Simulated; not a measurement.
# InBr3: results and run times by method

InBr3 has 4 atoms, and is taken here as neutral and with spin multiplicity 1. A run at the r²SCAN-D4/def2-SVP level (122 basis functions) needed 3.3 s, on 2 threads of an Arm Neoverse V1. Every run below took under ten seconds.

Neighbour distances: In–Br 2.59 Å, Br–Br 2.29 Å. No bond of normal length joins Br2 and InBr, which come within 3.49 Å. Single points, computed with an electronic-structure code. Each run used 2 threads of an Arm Neoverse V1.

| Method | Basis | Energy (hartree) | Wall time | Notes |
| --- | --- | --- | --- | --- |
| r²SCAN-D4 | def2-SVP (122 functions) | −7911.78204 | 3.3 s | no search from other starts; core potential |
| HF | STO-3G (81 functions) | −13316.91470 | 1.3 s |  |

No cost ratio is given, since the runs differ in settings.

The r²SCAN-D4/def2-SVP run was launched with `dft run input.yaml --threads 2 --pin off --max-ram 4350MiB --events-out events.jsonl --progress --plain --runs-dir runs`.

Each time is the wall time of a single run on a shared host, where other jobs can slow it. The program was a development build of December 2026, and later builds may differ in speed. Unless noted, its times include a search for a lower state from other starts. The results hold for the settings shown, and need not be converged.
